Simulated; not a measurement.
# C3H7FMg at 2 levels of theory: results, times and hardware

C3H7FMg has 12 atoms, and is taken here as neutral and with spin multiplicity 1. A run at the r²SCAN-D4/def2-SVP level (109 basis functions) finished in 2.8 s, on 2 threads of an Arm Neoverse V1.

Neighbour distances: Mg–F 1.76 Å, C–C 1.48 Å, C–H 1.08 to 1.10 Å. No bond of normal length joins C3H7 and MgF, which come within 2.24 Å. Single points, computed with an electronic-structure code. Hardware for each run: 2 threads of an Arm Neoverse V1.

| Method | Basis | Energy (hartree) | HOMO–LUMO gap (eV) | Wall time | Notes |
| --- | --- | --- | --- | --- | --- |
| r²SCAN-D4 | def2-SVP (109 functions) | −418.02944 | 0.51 | 2.8 s | no search from other starts |
| HF | STO-3G (36 functions) | −411.18813 | – | 0.16 s |  |

No cost ratio is given, since the runs differ in settings.

The r²SCAN-D4/def2-SVP run was launched with `dft run input.yaml --threads 2 --pin off --max-ram 5220MiB --events-out events.jsonl --progress --plain --runs-dir runs`.

Times are wall-clock times, each measured once on a shared host, where other jobs can slow it. The program was a development build of December 2026, and later builds may differ in speed. Unless noted, its times include a search for a lower state from other starts. The results hold for the settings shown, and need not be converged.
